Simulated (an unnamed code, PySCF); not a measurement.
# C3H3ClN2S: results and run times by method

C3H3ClN2S (SMILES Cc1nsc(Cl)n1) has 10 atoms, and is taken here as neutral and with spin multiplicity 1. A run at the CCSD(T)/def2-SVP level (121 basis functions) finished in 24 s in the unnamed code, on 2 threads of an Arm Neoverse V1.

Neighbour distances include: N–S 1.63 Å, C–Cl 1.68 Å, C–S 1.76 Å, C–N 1.29 to 1.36 Å. NMR calculations, computed with PySCF 2.14.0 (with in-house routines). Settings: density fitting. Each one ran with 1 thread of an Intel Xeon Platinum 8488C (Sapphire Rapids).

| Method | Basis | Mean C shielding (ppm) | Mean H shielding (ppm) | HOMO–LUMO gap (eV) | Notes |
| --- | --- | --- | --- | --- | --- |
| KT2 | pcSseg-0 (77 functions) | 67.3 | 29.95 | 4.48 | continuum solvent, acetonitrile; also field gradients and a triplet excitation |
| HSE06 | aug-pcSseg-1 (223 functions) | 55.9 | 28.93 | 5.38 |  |
| PBE0 | pcSseg-1 (148 functions) | 58.7 | 28.89 | 6.25 | also field gradients |

No ratio to KT2/pcSseg-0 is drawn for HSE06/aug-pcSseg-1 or PBE0/pcSseg-1, since the runs differ in settings.

Another geometry was used too. Neighbour distances include: C–Cl 1.71 Å, N–S 1.67 Å, C–S 1.74 Å, C–N 1.30 to 1.37 Å. Single points, run with the unnamed code. Hardware for each run: 2 threads of an Arm Neoverse V1.

| Method | Basis | Energy (hartree) | Correlation energy (hartree) | Wall time | Notes |
| --- | --- | --- | --- | --- | --- |
| MP2 | def2-TZVPP (281 functions) | −1082.60929 | −1.24015 | 18 s | 15 frozen orbitals |
| CCSD(T) | def2-SVP (121 functions) | −1081.87245 | −1.06733 | 24 s | 15 frozen orbitals |

No ratio is drawn from the two times, since the runs differ in settings.

Another geometry was used too. Neighbour distances include: C–Cl 1.68 Å, N–S 1.63 Å, C–S 1.76 Å, C–N 1.29 to 1.35 Å. Single point, computed with the unnamed code. Settings: def2-SVP (121 functions); no search from other starts. r²SCAN-D4 took 2.8 s on 2 threads of an Arm Neoverse V1. Result: energy −1083.39596 hartree.

The CCSD(T)/def2-SVP run was launched with `dft run input.yaml --threads 2 --pin off --max-ram 4350MiB --events-out events.jsonl --progress --plain --runs-dir runs`.

Times are wall-clock times, each measured once on a host shared with other jobs, which makes it rough. The times of the unnamed code are those of a development build of December 2026. Unless noted, its times include a search for a lower state from other starts. Results belong to these settings; their convergence is not shown here.
